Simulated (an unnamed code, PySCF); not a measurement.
# C9H5N: results and run times by method

C9H5N (SMILES C#Cc1ccnc(C#C)c1) has 15 atoms, and is taken here as neutral and with spin multiplicity 1. A run at the CCSD(T)/def2-SVP level (165 basis functions) needed 3.7 min in the unnamed code, on 2 threads of an Intel Xeon at 2.5 GHz (Skylake/Cascade Lake).

Neighbour distances: C–N 1.34 to 1.35 Å, C–C 1.22 to 1.44 Å, C–H 1.08 to 1.10 Å. Single points, run with the unnamed code. Hardware for each run: 2 threads of an Intel Xeon at 2.5 GHz (Skylake/Cascade Lake).

| Method | Basis | Energy (hartree) | Correlation energy (hartree) | Wall time | Notes |
| --- | --- | --- | --- | --- | --- |
| MP2 | def2-TZVPP (380 functions) | −399.74154 | −1.57036 | 82 s | 10 frozen orbitals |
| CCSD(T) | def2-SVP (165 functions) | −399.13570 | −1.40350 | 3.7 min | 10 frozen orbitals |

No ratio is drawn from the two times, since the runs differ in settings.

Another geometry was used too. Neighbour distances: C–N 1.32 to 1.33 Å, C–C 1.20 to 1.42 Å, C–H 1.05 to 1.08 Å. TDDFT calculation with polarisability, run with PySCF 2.14.0 (with in-house routines). Settings: def2-SVPD (240 functions); density fitting; PBE0 (6 singlets and 2 triplets). Result: lowest singlet excitation 4.40 eV, HOMO–LUMO gap 5.50 eV.

Neighbour distances: C–N 1.32 to 1.33 Å, C–C 1.20 to 1.42 Å, C–H 1.05 to 1.08 Å. Single point, computed with the unnamed code. Settings: def2-SVP (165 functions); no search from other starts. r²SCAN-D4 took 6.9 s on 2 threads of an Intel Xeon at 2.5 GHz (Skylake/Cascade Lake). Result: energy −400.04060 hartree, HOMO–LUMO gap 3.92 eV.

The CCSD(T)/def2-SVP run was launched with `dft run input.yaml --threads 2 --pin off --max-ram 5220MiB --events-out events.jsonl --progress --plain --runs-dir runs`.

Times are wall-clock times, each measured once on a shared host, where other jobs can slow it. The unnamed code was a development build of December 2026, and later builds may differ in speed. Unless noted, its times include a search for a lower state from other starts. Results belong to these settings; their convergence is not shown here.
